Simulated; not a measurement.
# NH3Br: results and run times by method

NH3Br (SMILES N.[Br-]) has 5 atoms, and is taken here with a charge of −1 and with spin multiplicity 1. A run at the CCSD(T)/def2-TZVPPD level (145 basis functions) finished in 21 s, on 2 threads of an Arm Neoverse V1. Every run below took under a minute.

Neighbour distances: N–H 1.02 to 1.03 Å. No bond of normal length joins Br and NH3, which come within 2.55 Å. Single points, run with an electronic-structure code. Hardware for each run: 2 threads of an Arm Neoverse V1.

| Method | Basis | Energy (hartree) | Correlation energy (hartree) | HOMO–LUMO gap (eV) | Wall time | Notes |
| --- | --- | --- | --- | --- | --- | --- |
| BLYP-D4 | def2-TZVPPD (145 functions) | −2630.84182 | – | – | 1.3 s |  |
| PBE-D4 | def2-TZVPPD (145 functions) | −2630.37635 | – | – | 1.1 s |  |
| B97M-V | def2-TZVPPD (145 functions) | −2630.35913 | – | – | 4.7 s |  |
| r²SCAN-D4 | def2-TZVPPD (145 functions) | −2630.78484 | – | – | 2.2 s |  |
| HF | STO-3G (26 functions) | −2600.00557 | – | – | 0.10 s |  |
| HSE06-D4 | def2-TZVPPD (145 functions) | −2630.47063 | – | – | 1.6 s |  |
| PBE0-D4 | def2-TZVPPD (145 functions) | −2630.46961 | – | 5.39 | 1.4 s |  |
| ωB97M-V | def2-TZVPPD (145 functions) | −2630.65956 | – | – | 5.5 s |  |
| B2PLYP | def2-TZVPPD (145 functions) | −2630.40607 | – | – | 2.6 s | 10 frozen orbitals |
| MP2 | def2-QZVPPD (260 functions) | −2629.62804 | −0.86093 | – | 7.0 s | 10 frozen orbitals |
| CCSD(T) | def2-TZVPPD (145 functions) | −2629.27730 | −0.56133 | – | 21 s | 10 frozen orbitals |

With matching settings and hardware, ωB97M-V/def2-TZVPPD took about 4.8 times as long as PBE-D4/def2-TZVPPD, B2PLYP/def2-TZVPPD about 2.3 times and CCSD(T)/def2-TZVPPD about 18 times. No ratio to PBE-D4/def2-TZVPPD is drawn for MP2/def2-QZVPPD, since the runs differ in settings.

The CCSD(T)/def2-TZVPPD run was launched with `dft run in.yaml --threads 2 --pin off --events-out ev --progress --plain --max-ram 5222MiB`.

Each time is the wall time of a single run on a shared host, where other jobs can slow it. The times of the program are those of a development build of December 2026. Unless noted, its times include a search for a lower state from other starts. The results hold for the settings shown, and need not be converged.
